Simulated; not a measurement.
# C2H8MgS at 12 levels of theory: results, times and hardware

C2H8MgS has 12 atoms, and is taken here as neutral and with spin multiplicity 1. A run at the CCSD(T)/def2-TZVPP level (248 basis functions) finished in 1.9 min, on 4 threads of a virtual AMD Turin. Every run below took under five minutes.

Neighbour distances: Mg–S 2.31 Å, Mg–C 2.08 Å, S–H 1.34 Å, C–H 1.09 Å. No bond of normal length joins CH4MgS and CH4, which come within 2.75 Å. The geometry need not be a minimum. Single points, computed with an electronic-structure code. Hardware for each run: 4 threads of a virtual AMD Turin.

| Method | Basis | Energy (hartree) | Correlation energy (hartree) | HOMO–LUMO gap (eV) | Wall time | Notes |
| --- | --- | --- | --- | --- | --- | --- |
| BLYP-D4 | def2-TZVPP (248 functions) | −679.33997 | – | – | 1.7 s |  |
| PBE-D4 | def2-TZVPP (248 functions) | −678.96341 | – | – | 1.5 s |  |
| B97M-V | def2-TZVPP (248 functions) | −679.23870 | – | – | 4.5 s |  |
| r²SCAN-D4 | def2-TZVPP (248 functions) | −679.27393 | – | – | 2.4 s |  |
| HF | STO-3G (36 functions) | −669.78233 | – | – | 0.25 s |  |
| B3LYP-D4 | def2-TZVPP (248 functions) | −679.44364 | – | – | 2.2 s |  |
| PBE0-D4 | def2-TZVPP (248 functions) | −679.03399 | – | 6.13 | 2.3 s |  |
| ωB97M-V | def2-TZVPP (248 functions) | −679.28111 | – | – | 5.5 s |  |
| PBE-QIDH | def2-TZVPP (248 functions) | −678.90020 | – | – | 4.0 s | 8 frozen orbitals |
| MP2 | def2-QZVPP (487 functions) | −678.48721 | −0.84819 | – | 17 s | 8 frozen orbitals |
| RPA@PBE | def2-TZVPP (248 functions) | −678.87656 | −1.30023 | – | 6.5 s | 8 frozen orbitals |
| CCSD(T) | def2-TZVPP (248 functions) | −678.46745 | −0.85306 | – | 1.9 min | 8 frozen orbitals |

With matching settings and hardware, PBE-QIDH/def2-TZVPP took about 2.6 times as long as PBE-D4/def2-TZVPP, RPA@PBE/def2-TZVPP about 4.3 times and CCSD(T)/def2-TZVPP about 74 times. No ratio to PBE-D4/def2-TZVPP is drawn for MP2/def2-QZVPP, since the runs differ in settings.

The CCSD(T)/def2-TZVPP run was launched with `dft run in.yaml --threads 4 --pin off --events-out ev --progress --plain --max-ram 9574MiB`.

Each time is the wall time of a single run on a host shared with other jobs, which makes it rough. The times of the program are those of a development build of December 2026. Unless noted, its times include a search for a lower state from other starts. The results hold for the settings shown, and need not be converged.
